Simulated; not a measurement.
Cs4La3B at 2 levels of theory: results, times and hardware

The system is a crystal of composition Cs4La3B. A run at the r²SCAN level (8 atoms, 6×6×2 k mesh) finished in 98 s, on 1 thread of an Arm Neoverse V1. Every run below took under five minutes.

Cell: 8 atoms, space group P-3m1, edges of 6.161, 6.161 and 20.384 Å, angles of 90°, 90° and 120°, 83.76 Å³ per atom. Single points with forces and stress, computed with an electronic-structure code. Settings: no spin polarisation. Each one ran with 1 thread of an Arm Neoverse V1.

Method  Basis        k mesh  Gap (eV)  Pressure (GPa)  Largest force (eV/Å)  Wall time
PBE     PAW, 420 eV  6×6×1   none      0.0             0.005                 19 s
r²SCAN  PAW, 500 eV  6×6×2   none      0.0             0.018                 98 s

No cost ratio is given, since the runs differ in settings.

The r²SCAN run was launched with:
    dft run input.yaml --threads 1 --pin off --max-ram 2560MiB --backend cpu --events-out ev --progress --plain --runs-dir out

Each time is the wall time of a single run on a shared host, where other jobs can slow it. The program was a development build of December 2026, and later builds may differ in speed. The results hold for the settings shown, and need not be converged.
